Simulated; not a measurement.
# What r²SCAN and CCSD(T) cost for C2H2Te

C2H2Te (SMILES C#C[TeH]) has 5 atoms, and is taken here as neutral and with spin multiplicity 3, which need not be its ground state. A run at the CCSD(T)/def2-TZVP level (124 basis functions) took 2.2 min, on 2 threads of an Arm Neoverse V1. Every run below took under five minutes.

Neighbour distances: C–Te 2.02 Å, C–C 1.20 Å, Te–H 1.66 Å, C–H 1.07 Å. Single point, computed with an electronic-structure code. Settings: def2-TZVP (124 functions); restricted open-shell; core potential. CCSD(T) (6 frozen orbitals) took 2.2 min on 2 threads of an Arm Neoverse V1. Result: energy −344.48728 hartree, correlation energy −0.76996 hartree.

Another geometry was used too. Neighbour distances: C–Te 2.04 Å, C–C 1.20 Å, Te–H 1.65 Å, C–H 1.05 Å. Single point, computed with an electronic-structure code. Settings: def2-SVP (64 functions); unrestricted; no search from other starts; core potential. r²SCAN-D4 took 1.8 s on 1 thread of an Intel Xeon Platinum 8488C (Sapphire Rapids). Result: energy −345.20445 hartree.

The CCSD(T)/def2-TZVP run was launched with `dft run in.yaml --threads 2 --pin off --events-out ev --progress --plain --max-ram 4352MiB`.

Times are wall-clock times, each measured once on a host shared with other jobs, which makes it rough. The times of the program are those of a development build of December 2026. Unless noted, its times include a search for a lower state from other starts. The results hold for the settings shown, and need not be converged.
